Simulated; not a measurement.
# What PBEsol and HSE06 cost for Al48CN46

The system is a supercell of composition Al48CN46 with a charge of +1 per cell. A run at the HSE06 level (95 atoms, 1×1×1 shifted k mesh) took 14 min, on 7 threads of an Arm Neoverse V2.

Cell: 95 atoms, edges of 9.341, 10.787 and 9.967 Å, angles of 90°, 10.57 Å³ per atom. Single point with forces, populations and analysis of states, run with an electronic-structure code. Settings: plane waves to 420 eV with PAW; a 1×1×1 shifted k mesh; spin-polarised; symmetry off. HSE06 took 14 min on 7 threads of an Arm Neoverse V2. Result: gap 1.66 eV, largest force 0.293 eV/Å, net moment 1.00 μB.

Starting cell: 95 atoms, edges of 9.341, 10.787 and 9.967 Å, angles of 90°, 10.57 Å³ per atom. Its atoms' positions may differ from those above. Relaxation of the atoms, run with an electronic-structure code. Further output: populations. Settings: plane waves to 420 eV with PAW; a 1×1×1 shifted k mesh; spin-polarised; symmetry off. PBEsol took 3.6 min on 7 threads of an Arm Neoverse V2. Result: gap 0.72 eV, net moment 1.00 μB.

The HSE06 run was launched with `dft run in.yaml --threads 7 --pin off --max-ram 13300MiB --runs-dir r --events-out ev --progress --plain`.

Each time is the wall time of a single run on a shared host, where other jobs can slow it. The times of the program are those of a development build of December 2026. With spin, its times can include a search for a lower state. Gaps lie between the cell's highest filled and lowest empty level on the k mesh. Results belong to these settings; their convergence is not shown here.
